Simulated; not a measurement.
Timings for Ga2H2: PBE, CCSDTQ and more

Ga2H2 has 4 atoms, and is taken here as neutral and with spin multiplicity 5, which need not be its ground state. A run at the CCSDTQ/cc-pVDZ level (64 basis functions) finished in 27 s, on one NVIDIA H100 GPU and 2 threads of an AMD EPYC 7R13 (Zen 3).

Neighbour distances: Ga–Ga 2.48 Å, Ga–H 1.56 Å. Single points, computed with an electronic-structure code. Settings: unrestricted.

Method    Basis                    Energy (hartree)  Correlation energy (hartree)  Wall time  Hardware                                            Notes
PBE       cc-pVTZ (114 functions)  −3850.15376       –                             6.0 s      1 × NVIDIA H100 + 2 threads, AMD EPYC 7R13 (Zen 3)
r²SCAN    cc-pVTZ (114 functions)  −3850.73171       –                             5.5 s      1 × NVIDIA H100 + 2 threads, AMD EPYC 7R13 (Zen 3)
HF        cc-pVTZ (114 functions)  −3847.56991       –                             7.5 s      1 thread, AMD EPYC 7R13 (Zen 3)
B3LYP     cc-pVTZ (114 functions)  −3850.83919       –                             9.5 s      1 × NVIDIA H100 + 2 threads, AMD EPYC 7R13 (Zen 3)
PBE0      cc-pVTZ (114 functions)  −3850.24100       –                             4.1 s      1 × NVIDIA H100 + 2 threads, AMD EPYC 7R13 (Zen 3)
ωB97M-V   cc-pVTZ (114 functions)  −3850.51811       –                             16 s       1 × NVIDIA H100 + 2 threads, AMD EPYC 7R13 (Zen 3)
B2PLYP    cc-pVTZ (114 functions)  −3849.90886       –                             10 s       1 × NVIDIA H100 + 2 threads, AMD EPYC 7R13 (Zen 3)  28 frozen orbitals
CCSD(T)   cc-pVTZ (114 functions)  −3847.68646       −0.11655                      25 s       1 × NVIDIA H100 + 2 threads, AMD EPYC 7R13 (Zen 3)  28 frozen orbitals
CCSDT(Q)  cc-pVTZ (114 functions)  −3847.68766       −0.11774                      13 s       1 × NVIDIA H100 + 2 threads, AMD EPYC 7R13 (Zen 3)  28 frozen orbitals
CCSDTQ    cc-pVDZ (64 functions)   −3847.52698       −0.10217                      27 s       1 × NVIDIA H100 + 2 threads, AMD EPYC 7R13 (Zen 3)  28 frozen orbitals

No ratio to PBE/cc-pVTZ is drawn for the higher levels, because of different settings or searches for a lower state. CCSDT(Q)/cc-pVTZ lies 1.20 millihartree below CCSD(T)/cc-pVTZ.

The CCSDTQ/cc-pVDZ run was launched with:
    dft run in.yaml --threads 2 --pin off --events-out ev --progress --plain --max-ram 24576MiB --backend cuda --devices 0, --max-vram 18GiB

Each time is the wall time of a single run on a host shared with other jobs, which makes it rough. Other jobs may have used the GPU too. The times of the program are those of a development build of December 2026. Unless noted, its times include a search for a lower state from other starts. The results hold for the settings shown, and need not be converged.
